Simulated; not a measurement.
# Timings for CH4ClFOSi: PBE, CCSD(T) and more

CH4ClFOSi (SMILES O[SiH2]C(F)Cl) has 9 atoms, and is taken here as neutral and with spin multiplicity 1. A run at the CCSD(T)/def2-TZVPP level (233 basis functions) needed 1.9 min, on 4 threads of an Arm Neoverse V1. Every run below took under five minutes.

Neighbour distances include: C–Cl 1.79 Å, Si–O 1.64 Å, Si–C 1.91 Å, C–F 1.37 Å. Single points, computed with an electronic-structure code. Hardware for each run: 4 threads of an Arm Neoverse V1.

| Method | Basis | Energy (hartree) | Correlation energy (hartree) | HOMO–LUMO gap (eV) | Dipole (D) | Wall time | Notes |
| --- | --- | --- | --- | --- | --- | --- | --- |
| PBE-D4 | def2-TZVPP (233 functions) | −964.86901 | – | 5.79 | 0.91 | 2.2 s | also forces |
| r²SCAN-D4 | def2-TZVPP (233 functions) | −965.27207 | – | 6.45 | 0.97 | 4.5 s | also forces |
| PBE0-D4 | def2-TZVPP (233 functions) | −964.93662 | – | 8.16 | – | 2.8 s |  |
| ωB97M-V | def2-TZVPP (233 functions) | −965.31924 | – | 12.18 | 1.00 | 9.5 s | also forces |
| ωB97X-V | def2-TZVPP (233 functions) | −965.24446 | – | 12.66 | – | 6.5 s |  |
| B2PLYP | def2-TZVPP (233 functions) | −965.04118 | – | – | – | 4.7 s | 13 frozen orbitals |
| MP2 | def2-QZVPP (431 functions) | −964.17146 | −1.05246 | – | – | 17 s | 13 frozen orbitals |
| CCSD(T) | def2-TZVPP (233 functions) | −964.13150 | −1.04439 | – | – | 1.9 min | 13 frozen orbitals |

At the same numerical settings on the same kind of machine, r²SCAN-D4/def2-TZVPP took about 2.0 times as long as PBE-D4/def2-TZVPP, and ωB97M-V/def2-TZVPP about 4.3 times. No ratio to PBE-D4/def2-TZVPP is drawn for the other higher levels, since the runs differ in settings.

The CCSD(T)/def2-TZVPP run was launched with `dft run in.yaml --threads 4 --pin off --events-out ev --progress --plain --max-ram 10444MiB`.

Each time is the wall time of a single run on a shared host, where other jobs can slow it. The times of the program are those of a development build of December 2026. Unless noted, its times include a search for a lower state from other starts. Results belong to these settings; their convergence is not shown here.
